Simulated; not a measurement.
C4H4F4 at 11 levels of theory: results, times and hardware

C4H4F4 (SMILES FC1C(F)C(F)C1F) has 12 atoms, and is taken here as neutral and with spin multiplicity 1. A run at the CCSD(T)/def2-SVP level (132 basis functions) took 34 s, on 4 threads of an Arm Neoverse V2. Every run below took under a minute.

Neighbour distances: C–F 1.36 Å, C–C 1.53 Å, C–H 1.09 Å. Single points, computed with an electronic-structure code. Each run used 4 threads of an Arm Neoverse V2.

Method        Basis                       Energy (hartree)  Correlation energy (hartree)  HOMO–LUMO gap (eV)  Wall time  Notes
LDA           def2-TZVPP (304 functions)  −550.45863        –                             6.81                2.1 s
BLYP-D4       def2-TZVPP (304 functions)  −554.31613        –                             6.93                3.7 s
B97M-V        def2-TZVPP (304 functions)  −554.25855        –                             7.74                15 s
r²SCAN-D4     def2-TZVPP (304 functions)  −554.14675        –                             7.60                9.0 s      also forces
CAM-B3LYP-D4  def2-TZVPP (304 functions)  −554.23756        –                             12.22               6.0 s
HSE06-D4      def2-TZVPP (304 functions)  −553.82238        –                             8.86                6.0 s
PBE0-D4       def2-TZVPP (304 functions)  −553.84740        –                             9.65                5.5 s
PBE-QIDH      def2-TZVPP (304 functions)  −553.76638        –                             –                   12 s       8 frozen orbitals
MP2           def2-TZVPP (304 functions)  −553.37913        −1.63301                      –                   7.5 s      8 frozen orbitals
RPA@PBE       def2-TZVPP (304 functions)  −554.15553        −2.50234                      –                   12 s       8 frozen orbitals
CCSD(T)       def2-SVP (132 functions)    −552.40313        −1.33263                      –                   34 s       8 frozen orbitals

At the same numerical settings on the same kind of machine, PBE-QIDH/def2-TZVPP took about 5.5 times as long as LDA/def2-TZVPP, MP2/def2-TZVPP about 3.6 times and RPA@PBE/def2-TZVPP about 5.5 times. No ratio to LDA/def2-TZVPP is drawn for r²SCAN-D4/def2-TZVPP or CCSD(T)/def2-SVP, since the runs differ in settings.

The CCSD(T)/def2-SVP run was launched with:
    dft run in.yaml --threads 4 --pin off --events-out ev --progress --plain --max-ram 11315MiB

Each time is the wall time of a single run on a shared host, where other jobs can slow it. The program was a development build of December 2026, and later builds may differ in speed. Unless noted, its times include a search for a lower state from other starts. The results hold for the settings shown, and need not be converged.
